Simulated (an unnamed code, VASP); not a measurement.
# What r²SCAN cost for CaSiH6

The system is a crystal of composition CaSiH6. A relaxation of cell and atoms at the r²SCAN+rVV10 level (8 atoms, 8×6×6 k mesh) needed 23 min in VASP, with 1 MPI rank on an AMD EPYC 9R45 (Zen 5).

Starting cell: 8 atoms, space group Amm2, edges of 3.136, 4.518 and 4.518 Å, angles of 76°, 90° and 90°, 7.77 Å³ per atom. Relaxation of cell and atoms, run with VASP 6.6.1. Settings: plane waves to 600 eV with PAW (Ca_sv, H, Si); an 8×6×6 k mesh; no spin polarisation. r²SCAN+rVV10 took 23 min with 1 MPI rank on an AMD EPYC 9R45 (Zen 5). Result: relaxed volume 8.08 Å³/atom, no gap.

The time of r²SCAN+rVV10 includes a first step with PBE, which took 24 s.

Starting cell: 8 atoms, space group Amm2, edges of 4.144, 5.300 and 5.300 Å, angles of 63.3°, 90° and 90°, 13.00 Å³ per atom. Relaxation of cell and atoms, computed with the unnamed code. Settings: plane waves to 420 eV with PAW; a 6×4×4 k mesh; no spin polarisation; PBEsol. Result: relaxed volume 7.77 Å³/atom, no gap.

Each step of the r²SCAN+rVV10 run was launched with `mpirun -np 1 vasp_std > vasp.out`.

Times are wall-clock times, each measured once on a shared host, where other jobs can slow it. The unnamed code was a development build of December 2026. Results belong to these settings; their convergence is not shown here.
